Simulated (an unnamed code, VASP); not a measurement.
# PbGe2Sb2 at 2 levels of theory: results, times and hardware

The system is a crystal of composition PbGe2Sb2. A relaxation of cell and atoms at the r²SCAN+rVV10 level (10 atoms, 6×6×2 k mesh) took 3.2 h in VASP, with 1 MPI rank on an AMD EPYC (Zen 5).

Starting cell: 10 atoms, space group P6_3/mmc, edges of 4.076, 4.076 and 17.844 Å, angles of 90°, 90° and 120°, 25.68 Å³ per atom. Relaxation of cell and atoms, run with VASP 6.6.1. Settings: plane waves to 550 eV with PAW (Ge_d, Pb_d, Sb); a 6×6×2 k mesh; no spin polarisation. r²SCAN+rVV10 took 3.2 h with 1 MPI rank on an AMD EPYC (Zen 5). Result: relaxed volume 26.17 Å³/atom, no gap.

The time of r²SCAN+rVV10 includes a first relaxation with PBE, which took 19 min.

Starting cell: 10 atoms, space group P6_3/mmc, edges of 4.220, 4.220 and 18.006 Å, angles of 90°, 90° and 120°, 27.77 Å³ per atom. Relaxation of cell and atoms, computed with the unnamed code. Further output: fields on a grid. Settings: plane waves to 420 eV with PAW; a 6×6×2 k mesh; no spin polarisation; PBEsol. Result: relaxed volume 25.68 Å³/atom, no gap.

Each step of the r²SCAN+rVV10 run was launched with `mpirun -np 1 vasp_std > vasp.out`.

Each time is the wall time of a single run on a shared host, where other jobs can slow it. The results hold for the settings shown, and need not be converged.
